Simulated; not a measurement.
# Timings for C3H7FOSi: r²SCAN, CCSD(T) and more

C3H7FOSi (SMILES FC1CC([SiH3])O1) has 13 atoms, and is taken here as neutral and with spin multiplicity 1. A run at the CCSD(T)/def2-SVP level (123 basis functions) finished in 22 s, on 2 threads of an Intel Xeon Platinum 8488C (Sapphire Rapids). Every run below took under a minute.

Neighbour distances include: Si–C 1.90 Å, C–F 1.37 Å, C–O 1.40 to 1.46 Å, C–C 1.53 to 1.55 Å. Single points, computed with an electronic-structure code. Each run used 2 threads of an Intel Xeon Platinum 8488C (Sapphire Rapids).
- MP2 (def2-TZVPP, 295 functions; 10 frozen orbitals): 12 s; energy −582.10322 hartree, correlation energy −1.10534 hartree
- CCSD(T) (def2-SVP, 123 functions; 10 frozen orbitals): 22 s; energy −581.50495 hartree, correlation energy −0.95661 hartree

No ratio is drawn from the two times, since the runs differ in settings.

Another geometry was used too. Neighbour distances include: Si–C 1.91 Å, C–F 1.38 Å, C–O 1.39 to 1.46 Å, C–C 1.52 to 1.54 Å. Single point, run with an electronic-structure code. Settings: def2-SVP (123 functions); no search from other starts. r²SCAN-D4 took 2.0 s on 2 threads of an Intel Xeon Platinum 8488C (Sapphire Rapids). Result: energy −582.54985 hartree, HOMO–LUMO gap 6.84 eV.

The CCSD(T)/def2-SVP run was launched with `dft run input.yaml --threads 2 --pin off --max-ram 5220MiB --events-out events.jsonl --progress --plain --runs-dir runs`.

Times are wall-clock times, each measured once on a shared host, where other jobs can slow it. The times of the program are those of a development build of December 2026. Unless noted, its times include a search for a lower state from other starts. Results belong to these settings; their convergence is not shown here.
